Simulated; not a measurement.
# NaAsF6: results and run times by method

The system is a crystal of composition NaAsF6. A run at the HSE06 level (8 atoms, 4×4×4 k mesh) took 1.7 min, on 4 threads of an Arm Neoverse V1. Every run below took under five minutes.

Cell: 8 atoms, space group R-3, edges of 5.577 Å, angles of 55°, 13.56 Å³ per atom. Single points with forces, stress and bands on a path, run with an electronic-structure code. Settings: no spin polarisation. Each run used 4 threads of an Arm Neoverse V1.

| Method | Basis | k mesh | Gap (eV) | Pressure (GPa) | Largest force (eV/Å) | Wall time | Notes |
| --- | --- | --- | --- | --- | --- | --- | --- |
| PBE | PAW, 420 eV | 6×6×6 | 5.81 | 5.4 | 0.657 | 5.6 s |  |
| r²SCAN | PAW, 500 eV | 6×6×6 | 6.68 | 0.0 | 0.003 | 8.1 s |  |
| HSE06 | PAW, 420 eV | 4×4×4 | 8.29 | 0.0 | 0.269 | 1.7 min | also fields on a grid |
| PBE0 | PAW, 420 eV | 4×4×4 | 9.07 | 0.0 | 0.261 | 2.2 min |  |

No ratio to PBE is drawn for r²SCAN, HSE06 or PBE0, since the runs differ in settings.

Starting cell: 8 atoms, space group R-3, edges of 5.551 Å, angles of 54.7°, 13.24 Å³ per atom. Relaxations of cell and atoms, run with an electronic-structure code. Settings: a 6×6×6 k mesh; no spin polarisation. Each one ran with 1 thread of an Arm Neoverse V2.

| Method | Basis | Relaxed volume (Å³/atom) | Gap (eV) | Wall time |
| --- | --- | --- | --- | --- |
| PBE | PAW, 420 eV | 15.18 | 5.29 | 82 s |
| r²SCAN | PAW, 500 eV | 13.59 | 6.68 | 1.8 min |

No cost ratio is given, since the runs differ in settings.

The HSE06 run was launched with `dft run input.yaml --threads 4 --pin off --max-ram 5529MiB --backend cpu --events-out ev --progress --plain --runs-dir out`.

Each time is the wall time of a single run on a shared host, where other jobs can slow it. The times of the program are those of a development build of December 2026. Gaps are read on the k mesh, which can miss the band edges. The results hold for the settings shown, and need not be converged.
